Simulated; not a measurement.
# Timings for Sc2Ga4S: PBE and r²SCAN

The system is a crystal of composition Sc2Ga4S. A run at the r²SCAN level (7 atoms, 8×8×4 k mesh) took 69 s, on 1 thread of an Intel Xeon Platinum 8488C (Sapphire Rapids). Every run below took under five minutes.

Cell: 7 atoms, space group P-4m2, edges of 3.979, 3.979 and 8.461 Å, angles of 90°, 19.14 Å³ per atom. Single points with forces and stress, computed with an electronic-structure code. Settings: no spin polarisation. Hardware for each run: 1 thread of an Intel Xeon Platinum 8488C (Sapphire Rapids).

| Method | Basis | k mesh | Gap (eV) | Pressure (GPa) | Largest force (eV/Å) | Wall time |
| --- | --- | --- | --- | --- | --- | --- |
| PBE | PAW, 420 eV | 6×6×4 | none | 0.0 | 0.051 | 20 s |
| r²SCAN | PAW, 500 eV | 8×8×4 | none | −1.8 | 0.300 | 69 s |

No ratio is drawn from the two times, since the runs differ in settings.

The r²SCAN run was launched with `dft run input.yaml --threads 1 --pin off --max-ram 2560MiB --backend cpu --events-out ev --progress --plain --runs-dir out`.

Times are wall-clock times, each measured once on a host shared with other jobs, which makes it rough. The times of the program are those of a development build of December 2026. The results hold for the settings shown, and need not be converged.
